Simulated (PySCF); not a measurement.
# The cost of calculations on CH6FOP

CH6FOP (SMILES CO.FP) has 10 atoms, and is taken here as neutral and with spin multiplicity 1. An NMR calculation at the PBE0/pcSseg-2 level (235 basis functions) finished in 24 s in PySCF, on 1 thread of an Arm Neoverse V2. Every run below took under a minute.

Neighbour distances include: P–F 1.66 Å, C–O 1.41 Å, P–H 1.43 Å, O–H 0.96 Å. No bond of normal length joins PH2F and CH4O, which come within 2.23 Å. TDDFT calculation with polarisability, run with PySCF 2.14.0 (with in-house routines). Settings: def2-SVPD (138 functions); density fitting. CAM-B3LYP (6 singlets and 2 triplets) took 12 s on 1 thread of an Arm Neoverse V2. Result: lowest singlet excitation 5.48 eV, HOMO–LUMO gap 9.39 eV.

The geometry is the same as above. NMR calculation with field gradients, computed with PySCF 2.14.0 (with in-house routines). Settings: pcSseg-2 (235 functions); density fitting. PBE0 took 24 s on 1 thread of an Arm Neoverse V2. Result: mean C shielding 130.5 ppm, mean H shielding 27.01 ppm, HOMO–LUMO gap 6.86 eV.

Each time is the wall time of a single run on a host shared with other jobs, which makes it rough. Results belong to these settings; their convergence is not shown here.
